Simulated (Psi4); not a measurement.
CH4O2: results and run times by method

CH4O2 has 7 atoms, and is taken here with a charge of −1 and with spin multiplicity 2. A run at the MP2/aug-cc-pVDZ level (105 basis functions) took 14 s in Psi4, on 1 thread of an Intel Xeon Platinum 8259CL (Cascade Lake). Every run below took under five minutes.

Neighbour distances: C–O 1.40 Å, O–H 0.96 Å, C–H 1.09 Å. Single points, computed with Psi4 1.11. Settings: aug-cc-pVDZ (105 functions); unrestricted.

Method  Energy (hartree)  Correlation energy (hartree)  Wall time  Hardware                                             Notes
BLYP    −190.91332        –                             43 s       1 thread, Intel Xeon 6975P-C (Granite Rapids)        also forces
PBE     −190.75414        –                             42 s       1 thread, Intel Xeon 6975P-C (Granite Rapids)        also forces
r²SCAN  −190.86077        –                             57 s       1 thread, Intel Xeon 6975P-C (Granite Rapids)
HF      −189.90972        –                             15 s       1 thread, Intel Xeon Platinum 8259CL (Cascade Lake)  also forces
B3LYP   −190.96649        –                             35 s       1 thread, Intel Xeon 6975P-C (Granite Rapids)        also forces
M06-2X  −190.87848        –                             71 s       1 thread, Intel Xeon 6975P-C (Granite Rapids)        also forces
PBE0    −190.75637        –                             29 s       1 thread, Intel Xeon 6975P-C (Granite Rapids)
B2PLYP  −190.79218        –                             80 s       1 thread, Intel Xeon Platinum 8175M (Skylake)        3 frozen orbitals; density fitting for correlation
MP2     −190.47023        −0.56051                      14 s       1 thread, Intel Xeon Platinum 8259CL (Cascade Lake)  3 frozen orbitals

No ratio to PBE is drawn for the higher levels, since the runs differ in hardware or settings. The highest filled level lies above zero in at least one run, where the extra charge is then held only by the finite basis.

The MP2 run was launched with:
    python job.py

Times are wall-clock times, each measured once on a host shared with other jobs, which makes it rough. The results hold for the settings shown, and need not be converged.
